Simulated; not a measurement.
# How long does r²SCAN0 take for C3H4ClF?

C3H4ClF has 9 atoms, and is taken here with a charge of −1 and with spin multiplicity 2. A run at the r²SCAN0-D4/cc-pVTZ-DK level (210 basis functions) needed 22 s, on 2 threads of an Arm Neoverse V1. Every run below took under five minutes.

Neighbour distances: C–Cl 1.73 Å, C–F 1.37 Å, C–C 1.32 to 1.49 Å, C–H 1.08 to 1.10 Å. Single points, computed with an electronic-structure code. Settings: unrestricted. Each one ran with 2 threads of an Arm Neoverse V1.

| Method | Basis | Energy (hartree) | Wall time | Notes |
| --- | --- | --- | --- | --- |
| wPBEh | def2-TZVPD (233 functions) | −676.45417 | 88 s |  |
| r²SCAN0-D4 | cc-pVTZ-DK (210 functions) | −678.15201 | 22 s | scalar-relativistic; also forces |

No ratio is drawn from the two times, since the runs differ in settings.

The r²SCAN0-D4/cc-pVTZ-DK run was launched with `dft run in.yaml --threads 2 --pin off --events-out ev --progress --plain --max-ram 4352MiB`.

Times are wall-clock times, each measured once on a host shared with other jobs, which makes it rough. The times of the program are those of a development build of December 2026. Unless noted, its times include a search for a lower state from other starts. The results hold for the settings shown, and need not be converged.
